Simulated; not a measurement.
How long does r²SCAN take for C3H6Cl2Si2?

C3H6Cl2Si2 (SMILES ClC1=C(Cl)[SiH2][SiH2]C1) has 13 atoms, and is taken here as neutral and with spin multiplicity 1. A run at the r²SCAN-D4/def2-SVP level (144 basis functions) needed 1.6 s, on 4 threads of an Intel Xeon Platinum 8375C (Ice Lake). Every run below took under ten seconds.

Neighbour distances include: Si–Si 2.31 Å, C–Cl 1.73 to 1.74 Å, Si–C 1.90 to 1.92 Å, C–C 1.33 to 1.49 Å. Single points, run with an electronic-structure code. Each run used 4 threads of an Intel Xeon Platinum 8375C (Ice Lake).

Method     Basis                     Energy (hartree)  Wall time  Notes
r²SCAN-D4  def2-SVP (144 functions)  −1616.56486       1.6 s      no search from other starts
HF         STO-3G (57 functions)     −1596.09574       0.22 s

No ratio is drawn from the two times, since the runs differ in settings.

The r²SCAN-D4/def2-SVP run was launched with:
    dft run input.yaml --threads 4 --pin off --max-ram 7830MiB --events-out events.jsonl --progress --plain --runs-dir runs

Times are wall-clock times, each measured once on a host shared with other jobs, which makes it rough. The program was a development build of December 2026, and later builds may differ in speed. Unless noted, its times include a search for a lower state from other starts. The results hold for the settings shown, and need not be converged.
